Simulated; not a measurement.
# How long does CCSD(T) take for C7H7N?

C7H7N (SMILES N#CCC1=CC=CC1) has 15 atoms, and is taken here as neutral and with spin multiplicity 1. A run at the CCSD(T)/def2-SVP level (147 basis functions) took 40 s, on 4 threads of an Arm Neoverse V1. Every run below took under a minute.

Neighbour distances: C–N 1.16 Å, C–C 1.35 to 1.51 Å, C–H 1.09 to 1.11 Å. Single points, run with an electronic-structure code. Each one ran with 4 threads of an Arm Neoverse V1.
- MP2 (def2-TZVPP, 346 functions; 8 frozen orbitals): 13 s; energy −324.97565 hartree, correlation energy −1.29965 hartree
- CCSD(T) (def2-SVP, 147 functions; 8 frozen orbitals): 40 s; energy −324.49065 hartree, correlation energy −1.17333 hartree

No cost ratio is given, since the runs differ in settings.

Another geometry was used too. Neighbour distances: C–N 1.14 Å, C–C 1.34 to 1.50 Å, C–H 1.07 to 1.10 Å. Single point, computed with an electronic-structure code. Settings: def2-SVP (147 functions); no search from other starts. r²SCAN-D4 took 2.2 s on 4 threads of an Arm Neoverse V1. Result: energy −325.22061 hartree.

The CCSD(T)/def2-SVP run was launched with `dft run input.yaml --threads 4 --pin off --max-ram 7830MiB --events-out events.jsonl --progress --plain --runs-dir runs`.

Times are wall-clock times, each measured once on a shared host, where other jobs can slow it. The program was a development build of December 2026, and later builds may differ in speed. Unless noted, its times include a search for a lower state from other starts. Results belong to these settings; their convergence is not shown here.
